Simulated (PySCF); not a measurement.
# How long does B3LYP take for C6H3F3OS?

C6H3F3OS (SMILES O=C(c1cccs1)C(F)(F)F) has 14 atoms, and is taken here as neutral and with spin multiplicity 1. An NMR calculation at the B3LYP/pcSseg-2 level (445 basis functions) took 92 s in PySCF, on 2 threads of an AMD EPYC 7B13 (Zen 3). Every run below took under five minutes.

Neighbour distances include: C–S 1.71 to 1.73 Å, C–F 1.32 to 1.34 Å, C–O 1.21 Å, C–C 1.38 to 1.55 Å. NMR calculations, computed with PySCF 2.14.0 (with in-house routines). Settings: density fitting.
- B3LYP (pcSseg-2, 445 functions): 92 s on 2 threads of an AMD EPYC 7B13 (Zen 3); mean C shielding 29.4 ppm, mean H shielding 23.66 ppm, HOMO–LUMO gap 4.76 eV
- PBE0 (pcSseg-1, 209 functions; continuum solvent, chloroform): 36 s on 1 thread of an AMD EPYC 7B13 (Zen 3); mean C shielding 39.0 ppm, mean H shielding 23.32 ppm, HOMO–LUMO gap 5.14 eV

No cost ratio is given, since the runs differ in hardware and settings.

Times are wall-clock times, each measured once on a host shared with other jobs, which makes it rough. Results belong to these settings; their convergence is not shown here.
